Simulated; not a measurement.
GaBH3Cl2: results and run times by method

GaBH3Cl2 has 7 atoms, and is taken here with a charge of −1 and with spin multiplicity 1. A run at the MP2/def2-SVPD level took 20 s, on 1 thread of an Arm Neoverse N1. Every run below took under a minute.

Neighbour distances: Ga–Cl 2.19 Å, Ga–B 2.07 Å, Ga–H 1.56 Å, B–H 1.21 Å. No bond of normal length joins GaBH3Cl and Cl, which come within 4.38 Å. Single point with forces, run with an electronic-structure code. Settings: def2-SVPD. PBE0-D4 took 15 s on 1 thread of an AMD EPYC 9R14 (Zen 4). Result: energy −2870.84631 hartree.

Another geometry was used too. Neighbour distances: Ga–Cl 2.20 Å, Ga–B 2.08 Å, Ga–H 1.55 Å, B–H 1.20 Å. No bond of normal length joins GaBH3Cl and Cl, which come within 5.52 Å. Single point with forces, run with an electronic-structure code. Settings: def2-SVPD. MP2 took 20 s on 1 thread of an Arm Neoverse N1. Result: energy −2868.81972 hartree, correlation energy −0.59846 hartree.

The MP2 run was launched with:
    dft run input.yaml --threads 1 --pin off --max-ram 2560MiB --backend cpu --events-out ev --progress --plain --runs-dir out

Each time is the wall time of a single run on a host shared with other jobs, which makes it rough. The times of the program are those of a development build of December 2026. Unless noted, its times include a search for a lower state from other starts. Results belong to these settings; their convergence is not shown here.
